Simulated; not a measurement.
# CH4CuGaSi at 2 levels of theory: results, times and hardware

CH4CuGaSi has 8 atoms, and is taken here as neutral and with spin multiplicity 1. A run at the r²SCAN-D4/def2-SVP level (115 basis functions) finished in 1.5 s, on 2 threads of an Intel Xeon 6975P-C (Granite Rapids). Every run below took under ten seconds.

Neighbour distances include: Cu–Ga 3.12 Å, Ga–Si 2.55 Å, Cu–Si 2.78 Å, Cu–C 2.01 Å. Single points, computed with an electronic-structure code. Each run used 2 threads of an Intel Xeon 6975P-C (Granite Rapids).

| Method | Basis | Energy (hartree) | HOMO–LUMO gap (eV) | Wall time | Notes |
| --- | --- | --- | --- | --- | --- |
| r²SCAN-D4 | def2-SVP (115 functions) | −3894.61931 | 1.90 | 1.5 s | no search from other starts |
| HF | STO-3G (54 functions) | −3846.39648 | – | 2.5 s |  |

No ratio is drawn from the two times, since the runs differ in settings.

The r²SCAN-D4/def2-SVP run was launched with `dft run input.yaml --threads 2 --pin off --max-ram 4350MiB --events-out events.jsonl --progress --plain --runs-dir runs`.

Times are wall-clock times, each measured once on a shared host, where other jobs can slow it. The times of the program are those of a development build of December 2026. Unless noted, its times include a search for a lower state from other starts. The results hold for the settings shown, and need not be converged.
